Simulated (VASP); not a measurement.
# Timings for Be2CdS3: PBE and r²SCAN

The system is a crystal of composition Be2CdS3. A run at the r²SCAN level (12 atoms, 4×4×4 k mesh) finished in 14 min in VASP, with 1 MPI rank on an Intel Xeon.

Cell: 12 atoms, space group Cc, edges of 6.412, 6.412 and 6.278 Å, angles of 98.8°, 98.8° and 120.6°, 17.63 Å³ per atom. Single points with forces and stress, computed with VASP 6.6.1. Settings: a 4×4×4 k mesh; no spin polarisation.

| Method | Basis | Gap (eV) | Pressure (GPa) | Largest force (eV/Å) | Wall time | Hardware | Notes |
| --- | --- | --- | --- | --- | --- | --- | --- |
| PBE | PAW (Be, Cd, S), 520 eV | 3.03 | 0.2 | 0.048 | 3.5 min | 1 MPI rank, Intel Xeon Platinum 8481C (Sapphire Rapids) | also fields on a grid |
| r²SCAN | PAW (Be, Cd, S), 660 eV | 3.49 | −0.6 | 0.068 | 14 min | 1 MPI rank, Intel Xeon |  |

No ratio is drawn from the two times, since the runs differ in hardware and settings. The time of r²SCAN includes a first step with PBE, which took 4.9 min.

Each step of the r²SCAN run was launched with `mpirun -np 1 vasp_std > vasp.out`.

Times are wall-clock times, each measured once on a shared host, where other jobs can slow it. Gaps are read on the k mesh, which can miss the band edges. The results hold for the settings shown, and need not be converged.
